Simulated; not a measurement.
# Al5H: results and run times by method

Al5H has 6 atoms, and is taken here as neutral and with spin multiplicity 3, which need not be its ground state. A run at the PBE0-D4/def2-TZVP level (191 basis functions) needed 19 s, on 2 threads of an Intel Xeon Platinum 8375C (Ice Lake).

Neighbour distances: Al–Al 2.52 to 2.69 Å, Al–H 1.86 Å. Single points, computed with an electronic-structure code. Settings: def2-TZVP (191 functions); unrestricted; no search from other starts. Hardware for each run: 2 threads of an Intel Xeon Platinum 8375C (Ice Lake).

| Method | Energy (hartree) | Wall time | Notes |
| --- | --- | --- | --- |
| PBE-D4 | −1212.05809 | 6.0 s | started from an earlier run |
| r²SCAN-D4 | −1212.57040 | 27 s | started from an earlier run |
| PBE0-D4 | −1212.14762 | 19 s |  |

No ratio to PBE-D4 is drawn for r²SCAN-D4 or PBE0-D4, because of different settings or a start from an earlier run.

The PBE0-D4 run was launched with `dft run in.yaml --threads 2 --pin off --events-out ev --progress --plain --max-ram 4352MiB`.

Times are wall-clock times, each measured once on a shared host, where other jobs can slow it. The program was a development build of December 2026, and later builds may differ in speed. Results belong to these settings; their convergence is not shown here.
